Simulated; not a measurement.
# Timings for CaIBr: PBE and r²SCAN

The system is a slab of composition CaIBr. A run at the r²SCAN level (3 atoms, 6×6×1 k mesh) needed 35 s, on 2 threads of an Arm Neoverse N1.

Cell: 3 atoms, edges of 4.392, 4.392 and 30.942 Å, angles of 90°, 90° and 120°. Single points with forces, stress and bands on a path, computed with an electronic-structure code. Settings: a 6×6×1 k mesh; no spin polarisation. Each run used 2 threads of an Arm Neoverse N1.

| Method | Basis | Gap (eV) | Largest force (eV/Å) | Wall time |
| --- | --- | --- | --- | --- |
| PBE | PAW, 420 eV | 4.05 | 0.061 | 12 s |
| r²SCAN | PAW, 500 eV | 4.55 | 0.001 | 35 s |

No ratio is drawn from the two times, since the runs differ in settings.

The r²SCAN run was launched with `dft run input.yaml --threads 2 --pin off --max-ram 2764MiB --backend cpu --events-out ev --progress --plain --runs-dir out`.

Each time is the wall time of a single run on a host shared with other jobs, which makes it rough. The program was a development build of December 2026, and later builds may differ in speed. Gaps lie between the cell's highest filled and lowest empty level on the k mesh. The results hold for the settings shown, and need not be converged.
